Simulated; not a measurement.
# CH4ClFOSn: results and run times by method

CH4ClFOSn (SMILES [OH][SnH]([F])[CH2]Cl) has 9 atoms, and is taken here as neutral and with spin multiplicity 1. A run at the CCSD(T)/def2-TZVPP level (241 basis functions) took 4.4 min, on 4 threads of an Arm Neoverse V1. Every run below took under five minutes.

Neighbour distances include: Sn–F 1.92 Å, Sn–O 1.94 Å, Sn–C 2.15 Å, C–Cl 1.78 Å. Single points, computed with an electronic-structure code. Settings: core potential. Hardware for each run: 4 threads of an Arm Neoverse V1.

| Method | Basis | Energy (hartree) | Correlation energy (hartree) | HOMO–LUMO gap (eV) | Dipole (D) | Wall time | Notes |
| --- | --- | --- | --- | --- | --- | --- | --- |
| PBE-D4 | def2-TZVPP (241 functions) | −889.82144 | – | 5.21 | 3.14 | 2.5 s | also forces |
| r²SCAN-D4 | def2-TZVPP (241 functions) | −890.18467 | – | 5.77 | 3.25 | 5.5 s | also forces |
| B3LYP-D4 | def2-TZVPP (241 functions) | −890.33440 | – | 6.93 | 3.33 | 4.9 s | also forces |
| PBE0-D4 | def2-TZVPP (241 functions) | −889.86829 | – | 7.50 | – | 3.4 s |  |
| ωB97X-V | def2-TZVPP (241 functions) | −890.07774 | – | 11.95 | – | 8.5 s |  |
| B2PLYP | def2-TZVPP (241 functions) | −889.75713 | – | – | – | 6.5 s | 12 frozen orbitals |
| MP2 | def2-QZVPP (443 functions) | −888.99406 | −1.47342 | – | – | 20 s | 12 frozen orbitals |
| CCSD(T) | def2-TZVPP (241 functions) | −888.74268 | −1.24828 | – | – | 4.4 min | 12 frozen orbitals |

With matching settings and hardware, r²SCAN-D4/def2-TZVPP took about 2.2 times as long as PBE-D4/def2-TZVPP, and B3LYP-D4/def2-TZVPP about 1.9 times. No ratio to PBE-D4/def2-TZVPP is drawn for the other higher levels, since the runs differ in settings.

The CCSD(T)/def2-TZVPP run was launched with `dft run in.yaml --threads 4 --pin off --events-out ev --progress --plain --max-ram 10444MiB`.

Each time is the wall time of a single run on a shared host, where other jobs can slow it. The program was a development build of December 2026, and later builds may differ in speed. Unless noted, its times include a search for a lower state from other starts. Results belong to these settings; their convergence is not shown here.
